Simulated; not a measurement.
# The cost of calculations on AlSiH7O4

AlSiH7O4 has 13 atoms, and is taken here as neutral and with spin multiplicity 1. A run at the r²SCAN-D4/def2-SVP level (127 basis functions) finished in 2.6 s, on 2 threads of an Arm Neoverse V2.

Neighbour distances include: Si–O 1.62 to 1.63 Å, Al–O 1.64 to 1.68 Å, Si–H 1.45 Å, Al–H 1.51 Å. No bond of normal length joins AlSiH5O4, H and H, which come within 0.83 Å. Single points, computed with an electronic-structure code. Each run used 2 threads of an Arm Neoverse V2.
- r²SCAN-D4 (def2-SVP, 127 functions; no search from other starts): 2.6 s; energy −836.62182 hartree, HOMO–LUMO gap 5.77 eV
- HF (STO-3G, 45 functions): 0.18 s; energy −824.08753 hartree

No ratio is drawn from the two times, since the runs differ in settings.

The r²SCAN-D4/def2-SVP run was launched with `dft run input.yaml --threads 2 --pin off --max-ram 6090MiB --events-out events.jsonl --progress --plain --runs-dir runs`.

Times are wall-clock times, each measured once on a host shared with other jobs, which makes it rough. The times of the program are those of a development build of December 2026. Unless noted, its times include a search for a lower state from other starts. Results belong to these settings; their convergence is not shown here.
